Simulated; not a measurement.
# The cost of calculations on CH4BO2

CH4BO2 (SMILES BO[CH+]O) has 8 atoms, and is taken here with a charge of +1 and with spin multiplicity 1. A run at the r²SCAN-D4/def2-SVP level (76 basis functions) needed 1.1 s, on 2 threads of an Arm Neoverse V1. Every run below took under ten seconds.

Neighbour distances include: C–O 1.24 to 1.27 Å, B–O 1.31 Å, O–H 0.98 Å, C–H 1.10 Å. Single points, run with an electronic-structure code. Each run used 2 threads of an Arm Neoverse V1.

| Method | Basis | Energy (hartree) | Wall time | Notes |
| --- | --- | --- | --- | --- |
| r²SCAN-D4 | def2-SVP (76 functions) | −215.23536 | 1.1 s | no search from other starts |
| HF | STO-3G (24 functions) | −211.57943 | 0.08 s |  |

No ratio is drawn from the two times, since the runs differ in settings.

The r²SCAN-D4/def2-SVP run was launched with `dft run input.yaml --threads 2 --pin off --max-ram 4350MiB --events-out events.jsonl --progress --plain --runs-dir runs`.

Each time is the wall time of a single run on a host shared with other jobs, which makes it rough. The program was a development build of December 2026, and later builds may differ in speed. Unless noted, its times include a search for a lower state from other starts. Results belong to these settings; their convergence is not shown here.
